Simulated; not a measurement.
# C3H6AgB at 3 levels of theory: results, times and hardware

C3H6AgB has 11 atoms, and is taken here as neutral and with spin multiplicity 1. A run at the CCSD(T)/def2-SVP level (117 basis functions) took 32 s, on 2 threads of an Arm Neoverse V1. Every run below took under a minute.

Neighbour distances include: Ag–C 2.19 Å, Ag–B 2.45 Å, C–C 1.53 to 1.56 Å, B–C 1.53 to 1.61 Å. Single points, run with an electronic-structure code. Settings: core potential. Each run used 2 threads of an Arm Neoverse V1.

| Method | Basis | Energy (hartree) | Correlation energy (hartree) | Wall time | Notes |
| --- | --- | --- | --- | --- | --- |
| MP2 | def2-TZVPP (264 functions) | −289.18327 | −1.30705 | 8.7 s | 4 frozen orbitals |
| CCSD(T) | def2-SVP (117 functions) | −288.60512 | −0.91418 | 32 s | 4 frozen orbitals |

No cost ratio is given, since the runs differ in settings.

Another geometry was used too. Neighbour distances include: Ag–C 2.18 Å, Ag–B 2.41 Å, C–C 1.53 to 1.55 Å, B–C 1.52 to 1.61 Å. Single point, computed with an electronic-structure code. Settings: def2-SVP (117 functions); no search from other starts; core potential. r²SCAN-D4 took 3.3 s on 2 threads of an Arm Neoverse V1. Result: energy −289.53535 hartree.

The CCSD(T)/def2-SVP run was launched with `dft run input.yaml --threads 2 --pin off --max-ram 4350MiB --events-out events.jsonl --progress --plain --runs-dir runs`.

Each time is the wall time of a single run on a host shared with other jobs, which makes it rough. The program was a development build of December 2026, and later builds may differ in speed. Unless noted, its times include a search for a lower state from other starts. The results hold for the settings shown, and need not be converged.
